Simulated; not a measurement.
# Timings for WZn47O48: PBEsol and HSE06

The system is a supercell of composition WZn47O48 with a charge of −1 per cell. A run at the HSE06 level (96 atoms, 1×1×1 shifted k mesh) finished in 80 s, on one NVIDIA GB200 GPU and 8 threads of an Arm Neoverse V2. Every run below took under five minutes.

Cell: 96 atoms, edges of 9.690, 11.189 and 10.429 Å, angles of 90°, 11.78 Å³ per atom. Single point with forces, populations and analysis of states, computed with an electronic-structure code. Settings: plane waves to 420 eV with PAW; a 1×1×1 shifted k mesh; spin-polarised; symmetry off; total moment held. HSE06 took 80 s on one NVIDIA GB200 GPU and 8 threads of an Arm Neoverse V2. Result: gap 0.89 eV, largest force 0.285 eV/Å, net moment 1.00 μB.

At one k point in this cell, the results of HSE06 may be off.

Starting cell: 96 atoms, edges of 9.690, 11.189 and 10.429 Å, angles of 90°, 11.78 Å³ per atom. Its atoms' positions may differ from those above. Relaxation of the atoms, run with an electronic-structure code. Further output: populations. Settings: plane waves to 420 eV with PAW; a 1×1×1 shifted k mesh; spin-polarised; symmetry off. PBEsol took 11 s on one NVIDIA GB200 GPU and 8 threads of an Arm Neoverse V2. Result: gap 0.42 eV, net moment 3.00 μB.

The HSE06 run was launched with `dft run in.yaml --threads 8 --pin off --max-ram 118750MiB --runs-dir r --events-out ev --progress --plain --backend cuda --devices 0, --max-vram 170GiB`.

Each time is the wall time of a single run on a host shared with other jobs, which makes it rough. Other jobs may have used the GPU too. The program was a development build of December 2026, and later builds may differ in speed. With spin, its times can include a search for a lower state. Gaps lie between the cell's highest filled and lowest empty level on the k mesh. The results hold for the settings shown, and need not be converged.
